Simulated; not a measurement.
CH5BLiO at 6 levels of theory: results, times and hardware

CH5BLiO has 9 atoms, and is taken here with a charge of +1 and with spin multiplicity 1. A run at the CCSD(T)/def2-TZVPP level (182 basis functions) finished in 29 s, on 2 threads of an Arm Neoverse V2. Every run below took under a minute.

Neighbour distances include: C–O 1.53 Å, B–C 1.43 Å, Li–C 2.27 Å, Li–B 2.23 Å. Single points, computed with an electronic-structure code. Settings: def2-TZVPP (182 functions). Each one ran with 2 threads of an Arm Neoverse V2.

Method     Energy (hartree)  Correlation energy (hartree)  HOMO–LUMO gap (eV)  Wall time  Notes
PBE-D4     −148.28008        –                             –                   1.4 s
r²SCAN-D4  −148.39694        –                             –                   2.8 s
B3LYP-D4   −148.50500        –                             –                   2.0 s
PBE0-D4    −148.29702        –                             6.67                1.9 s
ωB97M-V    −148.40995        –                             –                   6.5 s
CCSD(T)    −148.17979        −0.61564                      –                   29 s       3 frozen orbitals

With matching settings and hardware, r²SCAN-D4 took about 2.0 times as long as PBE-D4, ωB97M-V about 4.7 times and CCSD(T) about 20 times.

The CCSD(T) run was launched with:
    dft run in.yaml --threads 2 --pin off --events-out ev --progress --plain --max-ram 4352MiB

Times are wall-clock times, each measured once on a host shared with other jobs, which makes it rough. The times of the program are those of a development build of December 2026. Unless noted, its times include a search for a lower state from other starts. Results belong to these settings; their convergence is not shown here.
